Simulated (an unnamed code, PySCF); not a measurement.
# The cost of calculations on C5H5NO3

C5H5NO3 (SMILES COC(=O)c1ncco1) has 14 atoms, and is taken here as neutral and with spin multiplicity 1. A run at the CCSD(T)/def2-SVP level (151 basis functions) finished in 51 s in the unnamed code, on 4 threads of an Arm Neoverse V1.

Neighbour distances: C–O 1.20 to 1.42 Å, C–N 1.30 to 1.35 Å, C–C 1.37 to 1.48 Å, C–H 1.07 to 1.09 Å. NMR calculations, computed with PySCF 2.14.0 (with in-house routines). Settings: density fitting.

| Method | Basis | Mean C shielding (ppm) | Mean H shielding (ppm) | HOMO–LUMO gap (eV) |
| --- | --- | --- | --- | --- |
| LDA | pcSseg-1 (178 functions) | 48.9 | 25.68 | 4.06 |
| revPBE | STO-3G (50 functions) | 134.4 | 28.31 | 3.48 |
| PBE0 | 6-31G* (136 functions) | 74.7 | 27.01 | 6.06 |

No ratio to LDA/pcSseg-1 is drawn for PBE0/6-31G*, since the runs differ in settings.

Another geometry was used too. Neighbour distances: C–O 1.21 to 1.43 Å, C–N 1.30 to 1.38 Å, C–C 1.37 to 1.48 Å, C–H 1.09 to 1.10 Å. Single points, run with the unnamed code. Each run used 4 threads of an Arm Neoverse V1.

| Method | Basis | Energy (hartree) | Correlation energy (hartree) | Wall time | Notes |
| --- | --- | --- | --- | --- | --- |
| MP2 | def2-TZVPP (349 functions) | −473.13292 | −1.67881 | 11 s | 9 frozen orbitals |
| CCSD(T) | def2-SVP (151 functions) | −472.34484 | −1.44142 | 51 s | 9 frozen orbitals |

No cost ratio is given, since the runs differ in settings.

Neighbour distances: C–O 1.20 to 1.42 Å, C–N 1.30 to 1.35 Å, C–C 1.37 to 1.48 Å, C–H 1.07 to 1.09 Å. Single point, computed with the unnamed code. Settings: def2-SVP (151 functions); no search from other starts. r²SCAN-D4 took 2.0 s on 4 threads of an Arm Neoverse V1. Result: energy −473.34746 hartree.

The CCSD(T)/def2-SVP run was launched with `dft run input.yaml --threads 4 --pin off --max-ram 7830MiB --events-out events.jsonl --progress --plain --runs-dir runs`.

Times are wall-clock times, each measured once on a host shared with other jobs, which makes it rough. The unnamed code was a development build of December 2026, and later builds may differ in speed. Unless noted, its times include a search for a lower state from other starts. The results hold for the settings shown, and need not be converged.
